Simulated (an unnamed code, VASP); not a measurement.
# How long does r²SCAN take for Lu3SbAs4?

The system is a crystal of composition Lu3SbAs4. A relaxation of cell and atoms at the r²SCAN+rVV10 level (8 atoms, 4×4×4 k mesh) needed 50 min in VASP, with 1 MPI rank on an Intel Xeon.

Starting cell: 8 atoms, space group Pm-3m, edges of 5.671 Å, angles of 90°, 22.80 Å³ per atom. Relaxation of cell and atoms, run with VASP 6.6.1. Settings: plane waves to 660 eV with PAW (As, Lu, Sb); a 4×4×4 k mesh; no spin polarisation. r²SCAN+rVV10 took 50 min with 1 MPI rank on an Intel Xeon. Result: relaxed volume 23.42 Å³/atom, no gap.

The time of r²SCAN+rVV10 includes a first relaxation with PBE, which took 9.5 min.

Starting cell: 8 atoms, space group Pm-3m, edges of 5.709 Å, angles of 90°, 23.25 Å³ per atom. Relaxation of cell and atoms, run with the unnamed code. Settings: plane waves to 420 eV with PAW; a 4×4×4 k mesh; no spin polarisation. PBEsol result: relaxed volume 22.80 Å³/atom, no gap.

Each step of the r²SCAN+rVV10 run was launched with `mpirun -np 1 vasp_std > vasp.out`.

Each time is the wall time of a single run on a shared host, where other jobs can slow it. The results hold for the settings shown, and need not be converged.
